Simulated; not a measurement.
# How long does CCSD(T) take for AlGeN2H2F?

AlGeN2H2F has 7 atoms, and is taken here as neutral and with spin multiplicity 1. A run at the CCSD(T)/def2-SVP level (102 basis functions) needed 8.7 s, on 2 threads of an Intel Xeon Platinum 8375C (Ice Lake). Every run below took under a minute.

Neighbour distances: Ge–N 1.67 Å, Al–F 1.67 Å, Al–N 1.76 to 1.78 Å, N–H 1.01 Å. Single points, computed with an electronic-structure code. Hardware for each run: 2 threads of an Intel Xeon Platinum 8375C (Ice Lake).

| Method | Basis | Energy (hartree) | Correlation energy (hartree) | HOMO–LUMO gap (eV) | Dipole (D) | Wall time | Notes |
| --- | --- | --- | --- | --- | --- | --- | --- |
| PBE0 | def2-TZVPD (229 functions) | −2529.63943 | – | 5.55 | 2.85 | 9.9 s | also forces |
| MP2 | def2-TZVPP (211 functions) | −2528.01376 | −0.96909 | – | – | 4.8 s | 17 frozen orbitals |
| CCSD(T) | def2-SVP (102 functions) | −2527.25327 | −0.82448 | – | – | 8.7 s | 17 frozen orbitals |

No ratio to PBE0/def2-TZVPD is drawn for MP2/def2-TZVPP or CCSD(T)/def2-SVP, since the runs differ in settings.

Another geometry was used too. Neighbour distances: Ge–N 1.65 Å, Al–F 1.66 Å, Al–N 1.77 to 1.79 Å, N–H 1.01 Å. Single point, computed with an electronic-structure code. Settings: def2-SVP (102 functions); no search from other starts. r²SCAN-D4 took 1.6 s on 2 threads of an Intel Xeon Platinum 8375C (Ice Lake). Result: energy −2529.49913 hartree, HOMO–LUMO gap 3.84 eV.

The CCSD(T)/def2-SVP run was launched with `dft run input.yaml --threads 2 --pin off --max-ram 4350MiB --events-out events.jsonl --progress --plain --runs-dir runs`.

Each time is the wall time of a single run on a shared host, where other jobs can slow it. The times of the program are those of a development build of December 2026. Unless noted, its times include a search for a lower state from other starts. Results belong to these settings; their convergence is not shown here.
